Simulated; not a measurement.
# What HF and r²SCAN cost for CH5BCaGe

CH5BCaGe has 9 atoms, and is taken here as neutral and with spin multiplicity 1. A run at the r²SCAN-D4/def2-SVP level (109 basis functions) needed 2.8 s, on 2 threads of an Intel Xeon at 2.7 GHz. Every run below took under ten seconds.

Neighbour distances include: Ca–Ge 2.91 Å, Ge–C 2.25 Å, Ca–C 2.94 Å, Ca–B 2.24 Å. Single points, run with an electronic-structure code. Each one ran with 2 threads of an Intel Xeon at 2.7 GHz.
- r²SCAN-D4 (def2-SVP, 109 functions; no search from other starts): 2.8 s; energy −2819.97735 hartree
- HF (STO-3G, 46 functions): 0.47 s; energy −2786.19701 hartree

No ratio is drawn from the two times, since the runs differ in settings.

The r²SCAN-D4/def2-SVP run was launched with `dft run input.yaml --threads 2 --pin off --max-ram 4350MiB --events-out events.jsonl --progress --plain --runs-dir runs`.

Times are wall-clock times, each measured once on a shared host, where other jobs can slow it. The times of the program are those of a development build of December 2026. Unless noted, its times include a search for a lower state from other starts. The results hold for the settings shown, and need not be converged.
